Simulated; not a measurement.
# The cost of calculations on CH2AlSiSn

CH2AlSiSn (SMILES [Al-3]=[C]1[Si]#[Sn]1.[H+].[H+]) has 6 atoms, and is taken here with a charge of −1 and with spin multiplicity 1. A run at the r²SCAN-D4/def2-SVPD level (116 basis functions) finished in 2.9 s, on 2 threads of an Arm Neoverse V2.

Neighbour distances: Sn–Si 2.62 Å, Sn–C 2.59 Å, Si–C 1.77 Å, Al–C 1.91 Å. No bond of normal length joins CAlSiSn, H and H, which come within 2.26 Å. Single points, run with an electronic-structure code. Each run used 2 threads of an Arm Neoverse V2.

| Method | Basis | Energy (hartree) | HOMO–LUMO gap (eV) | Wall time | Notes |
| --- | --- | --- | --- | --- | --- |
| r²SCAN-D4 | def2-SVPD (116 functions) | −785.24103 | 2.03 | 2.9 s | no search from other starts; core potential |
| HF | STO-3G (52 functions) | −6525.98363 | – | 0.48 s |  |

No ratio is drawn from the two times, since the runs differ in settings.

The r²SCAN-D4/def2-SVPD run was launched with `dft run input.yaml --threads 2 --pin off --max-ram 4350MiB --events-out events.jsonl --progress --plain --runs-dir runs`.

Each time is the wall time of a single run on a host shared with other jobs, which makes it rough. The times of the program are those of a development build of December 2026. Unless noted, its times include a search for a lower state from other starts. The results hold for the settings shown, and need not be converged.
